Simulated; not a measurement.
# Zn31BiSe32: results and run times by method

The system is a supercell of composition Zn31BiSe32 with a charge of +1 per cell. A run at the HSE06 level (64 atoms, 1×1×1 shifted k mesh) finished in 41 s, on one NVIDIA GB200 GPU and 8 threads of an Arm Neoverse V2. Every run below took under a minute.

Cell: 64 atoms, edges of 11.267 Å, angles of 90°, 22.35 Å³ per atom. Single points with forces, populations and analysis of states, run with an electronic-structure code. Settings: a 1×1×1 shifted k mesh; no spin polarisation; symmetry off. Each one ran with one NVIDIA GB200 GPU and 8 threads of an Arm Neoverse V2.
- r²SCAN (plane waves to 500 eV with PAW): 5.2 s; gap 2.44 eV, largest force 0.073 eV/Å
- HSE06 (plane waves to 420 eV with PAW): 41 s; gap 2.82 eV, largest force 0.220 eV/Å

No cost ratio is given, since the runs differ in settings.

The HSE06 run was launched with `dft run in.yaml --threads 8 --pin off --max-ram 118750MiB --runs-dir r --events-out ev --progress --plain --backend cuda --devices 0, --max-vram 170GiB`.

Times are wall-clock times, each measured once on a host shared with other jobs, which makes it rough. Other jobs may have used the GPU too. The program was a development build of December 2026, and later builds may differ in speed. Gaps lie between the cell's highest filled and lowest empty level on the k mesh. The results hold for the settings shown, and need not be converged.
